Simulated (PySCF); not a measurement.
# What B3LYP and PBE0 cost for AlGeSi2NH10O3

AlGeSi2NH10O3 (SMILES [OH][Al]([OH])[O][GeH2][N]([SiH3])[SiH3]) has 18 atoms, and is taken here as neutral and with spin multiplicity 1. An NMR calculation at the PBE0/pcSseg-1 level (231 basis functions) took 99 s in PySCF, on 1 thread of an Arm Neoverse N1. Every run below took under five minutes.

Neighbour distances include: Ge–O 1.76 Å, Ge–N 1.94 Å, Si–N 1.73 to 1.74 Å, Al–O 1.68 to 1.70 Å. TDDFT calculation with polarisability, run with PySCF 2.14.0 (with in-house routines). Settings: 6-31G* (162 functions); density fitting. B3LYP (3 singlets and 4 triplets) took 59 s on 1 thread of an Arm Neoverse N1. Result: lowest singlet excitation 5.62 eV, HOMO–LUMO gap 6.45 eV.

The geometry is the same as above. NMR calculation with field gradients, run with PySCF 2.14.0 (with in-house routines). Settings: pcSseg-1 (231 functions); density fitting. PBE0 took 99 s on 1 thread of an Arm Neoverse N1. Result: mean H shielding 27.46 ppm, HOMO–LUMO gap 6.99 eV.

Each time is the wall time of a single run on a shared host, where other jobs can slow it. Results belong to these settings; their convergence is not shown here.
